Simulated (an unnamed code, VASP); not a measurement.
What HSE06 cost for In8Ga8As16

The system is an interface cell of composition In8Ga8As16. A run at the HSE06 level (32 atoms, 4×4×1 k mesh) finished in 1.9 min in the unnamed code, on one NVIDIA H100 GPU and 4 threads of an AMD EPYC 7R13 (Zen 3).

Cell: 32 atoms, edges of 4.304, 4.304 and 45.271 Å, angles of 90°. Single point with forces, populations and analysis of states, run with the unnamed code. Settings: plane waves to 420 eV with PAW; a 4×4×1 k mesh; no spin polarisation. HSE06 took 1.9 min on one NVIDIA H100 GPU and 4 threads of an AMD EPYC 7R13 (Zen 3). Result: gap 0.30 eV, largest force 0.011 eV/Å.

Another structure of this composition: 32 atoms, edges of 8.004, 8.004 and 12.153 Å, angles of 90°. Single point with forces, stress and fields on a grid, computed with VASP 6.6.1. Settings: plane waves to 400 eV with PAW (As, Ga_d, In_d); a 3×3×1 k mesh; no spin polarisation; PBEsol. Result: no gap, largest force 0.011 eV/Å.

The HSE06 run was launched with:
    dft run in.yaml --threads 4 --pin off --max-ram 58900MiB --runs-dir r --events-out ev --progress --plain --backend cuda --devices 0, --max-vram 37GiB

Each time is the wall time of a single run on a shared host, where other jobs can slow it. Other jobs may have used the GPU too. The times of the unnamed code are those of a development build of December 2026. Gaps lie between the cell's highest filled and lowest empty level on the k mesh. The 3×3×1 mesh is coarse, and a denser one would cost more. The results hold for the settings shown, and need not be converged.
